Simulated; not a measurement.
# How long does r²SCAN take for Ti2O?

The system is a crystal of composition Ti2O. A run at the r²SCAN level (12 atoms, 6×6×6 k mesh) took 1.9 min, on 1 thread of an Arm Neoverse V2. Every run below took under five minutes.

Cell: 12 atoms, space group Pbcn, edges of 4.791, 6.003 and 5.106 Å, angles of 90°, 12.24 Å³ per atom. Single points with forces and stress, run with an electronic-structure code. Settings: a 6×6×6 k mesh; no spin polarisation. Each run used 1 thread of an Arm Neoverse V2.

| Method | Basis | Gap (eV) | Pressure (GPa) | Largest force (eV/Å) | Wall time | Notes |
| --- | --- | --- | --- | --- | --- | --- |
| PBE | PAW, 420 eV | none | 0.0 | 0.002 | 3.5 min | also bands on a path, DOS and populations |
| r²SCAN | PAW, 500 eV | none | −2.9 | 0.083 | 1.9 min |  |

No cost ratio is given, since the runs differ in settings.

The r²SCAN run was launched with `dft run input.yaml --threads 1 --pin off --max-ram 2560MiB --backend cpu --events-out ev --progress --plain --runs-dir out`.

Times are wall-clock times, each measured once on a host shared with other jobs, which makes it rough. The times of the program are those of a development build of December 2026. The results hold for the settings shown, and need not be converged.
